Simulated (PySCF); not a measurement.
# C6H11O2: results and run times by method

C6H11O2 (SMILES CCC[CH-]OC(C)=O) has 19 atoms, and is taken here with a charge of −1 and with spin multiplicity 1. An NMR calculation at the PBE0/pcSseg-1 level (191 basis functions) needed 25 s in PySCF, on 1 thread of an Intel Xeon Platinum 8488C (Sapphire Rapids).

Neighbour distances: C–O 1.23 to 1.45 Å, C–C 1.50 to 1.53 Å, C–H 1.10 to 1.13 Å. NMR calculation, computed with PySCF 2.14.0 (with in-house routines). Settings: pcSseg-1 (191 functions); density fitting. PBE0 took 25 s on 1 thread of an Intel Xeon Platinum 8488C (Sapphire Rapids). Result: mean C shielding 120.2 ppm, mean H shielding 29.57 ppm, HOMO–LUMO gap 3.89 eV.

The geometry is the same as above. Single point, run with PySCF 2.14.0 (with in-house routines). Settings: ma-def2-TZVP (346 functions); density fitting; continuum solvent, 1,4-dioxane. ωB97X-D3(BJ) took 39 s on 1 thread of an Intel Xeon Platinum 8488C (Sapphire Rapids). Result: energy −386.03421 hartree, HOMO–LUMO gap 6.27 eV.

Each time is the wall time of a single run on a host shared with other jobs, which makes it rough. The results hold for the settings shown, and need not be converged.
